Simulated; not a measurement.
# C4CrN4Se4 at 8 levels of theory: results, times and hardware

C4CrN4Se4 has 13 atoms, and is taken here with a charge of −2 and with spin multiplicity 5, which need not be its ground state. A run at the RPA@PBE/def2-TZVP level (485 basis functions) needed 19 s, on one NVIDIA H100 GPU and 2 threads of an AMD EPYC 7R13 (Zen 3), building on an earlier run. Every run below took under a minute.

Neighbour distances: C–Se 1.78 Å, Cr–N 1.99 Å, C–N 1.19 Å. Single points, computed with an electronic-structure code. Settings: unrestricted; no search from other starts.

| Method | Basis | Energy (hartree) | Correlation energy (hartree) | Wall time | Hardware | Notes |
| --- | --- | --- | --- | --- | --- | --- |
| PBE-D4 | def2-TZVP (485 functions) | −11020.48044 | – | 6.5 s | 1 × NVIDIA H100 + 2 threads, AMD EPYC 7R13 (Zen 3) | density fitting; started from an earlier run; also forces |
| r²SCAN-D4 | def2-TZVP (485 functions) | −11022.29385 | – | 10 s | 1 × NVIDIA H100 + 2 threads, AMD EPYC 7R13 (Zen 3) | density fitting; started from an earlier run; also forces |
| HF | 6-31G (207 functions) | −11010.56093 | – | 56 s | 2 threads, AMD EPYC 7R13 (Zen 3) |  |
| B3LYP-D4 | 6-31G (207 functions) | −11020.92822 | – | 38 s | 2 threads, AMD EPYC 7R13 (Zen 3) |  |
| PBE0-D4 | def2-TZVP (485 functions) | −11020.77385 | – | 6.0 s | 1 × NVIDIA H100 + 2 threads, AMD EPYC 7R13 (Zen 3) | density fitting; started from an earlier run |
| B2PLYP | def2-TZVP (485 functions) | −11020.56714 | – | 7.5 s | 1 × NVIDIA H100 + 2 threads, AMD EPYC 7R13 (Zen 3) | 49 frozen orbitals; density fitting; started from an earlier run |
| MP2 | def2-TZVP (485 functions) | −11015.17116 | −2.79503 | 13 s | 1 × NVIDIA H100 + 2 threads, AMD EPYC 7R13 (Zen 3) | 49 frozen orbitals; started from an earlier run |
| RPA@PBE | def2-TZVP (485 functions) | −11016.34037 | −4.22958 | 19 s | 1 × NVIDIA H100 + 2 threads, AMD EPYC 7R13 (Zen 3) | 49 frozen orbitals; started from an earlier run |

No ratio to PBE-D4/def2-TZVP is drawn for the higher levels, because of different hardware or settings or a start from an earlier run. The highest filled level lies above zero in at least one run, where the extra charge is then held only by the finite basis. ⟨S²⟩ of the unrestricted determinant reaches 6.15, against 6.00 for a pure spin state.

The RPA@PBE/def2-TZVP run was launched with `dft run in.yaml --threads 2 --pin off --events-out ev --progress --plain --max-ram 22528MiB --backend cuda --devices 0, --max-vram 18GiB`.

Each time is the wall time of a single run on a shared host, where other jobs can slow it. Other jobs may have used the GPU too. The times of the program are those of a development build of December 2026. Results belong to these settings; their convergence is not shown here.
